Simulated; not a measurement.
# The cost of calculations on AlPNH

AlPNH has 4 atoms, and is taken here with a charge of +1 and with spin multiplicity 4, which need not be its ground state. A run at the CCSD(T)/STO-3G level (24 basis functions) took 29 s, on 1 thread of an Intel Xeon at 2.5 GHz. Every run below took under five minutes.

Neighbour distances: P–N 1.53 Å, Al–N 1.77 Å, Al–H 1.59 Å. Single points, computed with an electronic-structure code. Each one ran with 1 thread of an Intel Xeon at 2.5 GHz.

| Method | Basis | Energy (hartree) | Correlation energy (hartree) | Wall time | Notes |
| --- | --- | --- | --- | --- | --- |
| BLYP | cc-pVDZ (55 functions) | −638.68098 | – | 30 s | unrestricted |
| PBE | cc-pVDZ (55 functions) | −638.32205 | – | 57 s | unrestricted |
| r²SCAN | cc-pVDZ (55 functions) | −638.59486 | – | 1.8 min | unrestricted |
| HF | cc-pVDZ (55 functions) | −637.30834 | – | 33 s | unrestricted |
| B3LYP | cc-pVDZ (55 functions) | −638.71270 | – | 36 s | unrestricted |
| PBE0 | cc-pVDZ (55 functions) | −638.36625 | – | 29 s | unrestricted |
| ωB97M-V | cc-pVDZ (55 functions) | −638.61605 | – | 72 s | unrestricted |
| B2PLYP | cc-pVDZ (55 functions) | −638.37208 | – | 33 s | 11 frozen orbitals; unrestricted |
| RPA@PBE | cc-pVDZ (55 functions) | −637.74481 | −0.52668 | 38 s | 11 frozen orbitals; unrestricted |
| SC-NEVPT2(3,5) | 6-31G (37 functions) | −638.48232 | – | 33 s | frozen core; restricted open-shell; scalar-relativistic |
| CCSD(T) | STO-3G (24 functions) | −630.10962 | −0.12896 | 29 s | 11 frozen orbitals; unrestricted |

No ratio to PBE/cc-pVDZ is drawn for the higher levels, because of different settings or searches for a lower state. A busy host probably lengthened the runs of PBE/cc-pVDZ, HF/cc-pVDZ and CCSD(T)/STO-3G.

The CCSD(T)/STO-3G run was launched with `dft run in.yaml --threads 1 --pin off --events-out ev --progress --plain --max-ram 2393MiB`.

Times are wall-clock times, each measured once on a shared host, where other jobs can slow it. The times of the program are those of a development build of December 2026. Unless noted, its times include a search for a lower state from other starts. The results hold for the settings shown, and need not be converged.
